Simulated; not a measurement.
# What PBE and PBE0 cost for Ge3S3

Ge3S3 has 6 atoms, and is taken here with a charge of −1 and with spin multiplicity 2. A run at the PBE0-D4/def2-TZVPD level (300 basis functions) took 36 s, on 4 threads of an Arm Neoverse V1.

Neighbour distances: Ge–S 2.19 to 2.51 Å. Single points, run with an electronic-structure code. Settings: def2-TZVPD (300 functions); unrestricted; no search from other starts. Hardware for each run: 4 threads of an Arm Neoverse V1.

| Method | Energy (hartree) | Wall time | Notes |
| --- | --- | --- | --- |
| PBE-D4 | −7424.45464 | 13 s | started from an earlier run |
| r²SCAN-D4 | −7425.76855 | 31 s | started from an earlier run |
| PBE0-D4 | −7424.68404 | 36 s |  |

No ratio to PBE-D4 is drawn for r²SCAN-D4 or PBE0-D4, because of different settings or a start from an earlier run. The highest filled level lies above zero in at least one run, where the extra charge is then held only by the finite basis.

The PBE0-D4 run was launched with `dft run in.yaml --threads 4 --pin off --events-out ev --progress --plain --max-ram 4787MiB`.

Each time is the wall time of a single run on a host shared with other jobs, which makes it rough. The times of the program are those of a development build of December 2026. Results belong to these settings; their convergence is not shown here.
